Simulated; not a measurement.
The cost of calculations on Si2H3OCl

Si2H3OCl (SMILES Cl[SiH]1O[SiH2]1) has 7 atoms, and is taken here as neutral and with spin multiplicity 1. A run at the CCSD(T)/def2-TZVPP level (199 basis functions) took 62 s, on 2 threads of an Arm Neoverse V1. Every run below took under five minutes.

Neighbour distances: Si–Cl 2.04 Å, Si–Si 2.19 Å, Si–O 1.68 to 1.71 Å, Si–H 1.48 Å. Single points, computed with an electronic-structure code. Each run used 2 threads of an Arm Neoverse V1.

Method      Basis                       Energy (hartree)  Correlation energy (hartree)  HOMO–LUMO gap (eV)  Dipole (D)  Wall time  Notes
LDA         def2-TZVPP (199 functions)  −1112.00576       –                             3.97                –           1.5 s
revPBE-D4   def2-TZVPP (199 functions)  −1116.14197       –                             4.09                –           2.5 s
B97M-V      def2-TZVPP (199 functions)  −1116.06851       –                             4.46                –           11 s
r²SCAN-D4   def2-TZVPP (199 functions)  −1116.24113       –                             4.54                1.54        6.5 s      also forces
HSE06-D4    def2-TZVPP (199 functions)  −1115.86111       –                             5.24                –           4.0 s
PBE0-D4     def2-TZVPP (199 functions)  −1115.88546       –                             6.00                –           3.6 s
r²SCAN0-D4  def2-TZVPP (199 functions)  −1116.21674       –                             6.30                –           7.0 s
PBE-QIDH    def2-TZVPP (199 functions)  −1115.61605       –                             –                   –           6.5 s      16 frozen orbitals
MP2         def2-QZVPP (357 functions)  −1114.86784       −0.71417                      –                   –           18 s       16 frozen orbitals
RPA@PBE     def2-TZVPP (199 functions)  −1115.15993       −1.10198                      –                   –           4.9 s      16 frozen orbitals
CCSD(T)     def2-TZVPP (199 functions)  −1114.84505       −0.72632                      –                   –           62 s       16 frozen orbitals

At the same numerical settings on the same kind of machine, PBE-QIDH/def2-TZVPP took about 4.3 times as long as LDA/def2-TZVPP, RPA@PBE/def2-TZVPP about 3.3 times and CCSD(T)/def2-TZVPP about 41 times. No ratio to LDA/def2-TZVPP is drawn for r²SCAN-D4/def2-TZVPP or MP2/def2-QZVPP, since the runs differ in settings.

The CCSD(T)/def2-TZVPP run was launched with:
    dft run in.yaml --threads 2 --pin off --events-out ev --progress --plain --max-ram 4352MiB

Times are wall-clock times, each measured once on a host shared with other jobs, which makes it rough. The times of the program are those of a development build of December 2026. Unless noted, its times include a search for a lower state from other starts. Results belong to these settings; their convergence is not shown here.
